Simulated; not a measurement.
# CH4BCl at 2 levels of theory: results, times and hardware

CH4BCl (SMILES CBCl) has 7 atoms, and is taken here as neutral and with spin multiplicity 3, which need not be its ground state. A run at the PBE0/def2-TZVPD level (156 basis functions) finished in 8.4 s, on 1 thread of an Intel Xeon Platinum 8259CL (Cascade Lake). Every run below took under ten seconds.

Neighbour distances: B–Cl 1.75 Å, B–C 1.55 Å, C–H 1.10 Å, B–H 1.21 Å. Single point, run with an electronic-structure code. Settings: def2-TZVPD (156 functions); unrestricted. PBE0 took 8.4 s on 1 thread of an Intel Xeon Platinum 8259CL (Cascade Lake). Result: energy −525.21383 hartree.

Another geometry was used too. Neighbour distances: B–Cl 1.69 Å, B–C 1.57 Å, C–H 1.09 Å, B–H 1.17 Å. Single point, run with an electronic-structure code. Settings: def2-SVP (66 functions); unrestricted; no search from other starts. r²SCAN-D4 took 2.3 s on 1 thread of an Intel Xeon Platinum 8259CL (Cascade Lake). Result: energy −525.15243 hartree.

The PBE0/def2-TZVPD run was launched with `dft run input.yaml --threads 1 --pin off --max-ram 2610MiB --events-out events.jsonl --progress --plain --runs-dir runs`.

Each time is the wall time of a single run on a shared host, where other jobs can slow it. The times of the program are those of a development build of December 2026. Unless noted, its times include a search for a lower state from other starts. Results belong to these settings; their convergence is not shown here.
